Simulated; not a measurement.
How long does PBE0 take for C17H12F6S3?

C17H12F6S3 (SMILES Cc1cc(-c2sc(C(F)(F)F)cc2C)sc1-c1cc(C)c(C(F)(F)F)s1) has 38 atoms, and is taken here as neutral and with spin multiplicity 3, which need not be its ground state. A run at the PBE0-D4/def2-TZVP level (896 basis functions) needed 16 s, on one NVIDIA H100 GPU and 2 threads of an AMD EPYC 7R13 (Zen 3). Every run below took under a minute.

Neighbour distances: C–S 1.73 to 1.75 Å, C–F 1.35 to 1.36 Å, C–C 1.38 to 1.50 Å, C–H 1.10 to 1.11 Å. Single points, computed with an electronic-structure code. Settings: def2-TZVP (896 functions); unrestricted; no search from other starts; density fitting. Each run used one NVIDIA H100 GPU and 2 threads of an AMD EPYC 7R13 (Zen 3).

Method   Energy (hartree)  Wall time  Notes
PBE-D4   −2447.34519       8.5 s      started from an earlier run
PBE0-D4  −2447.46446       16 s

No ratio is drawn from the two times, since the runs differ in settings.

The PBE0-D4 run was launched with:
    dft run in.yaml --threads 2 --pin off --events-out ev --progress --plain --max-ram 32768MiB --backend cuda --devices 0, --max-vram 18GiB

Each time is the wall time of a single run on a host shared with other jobs, which makes it rough. Other jobs may have used the GPU too. The times of the program are those of a development build of December 2026. Results belong to these settings; their convergence is not shown here.
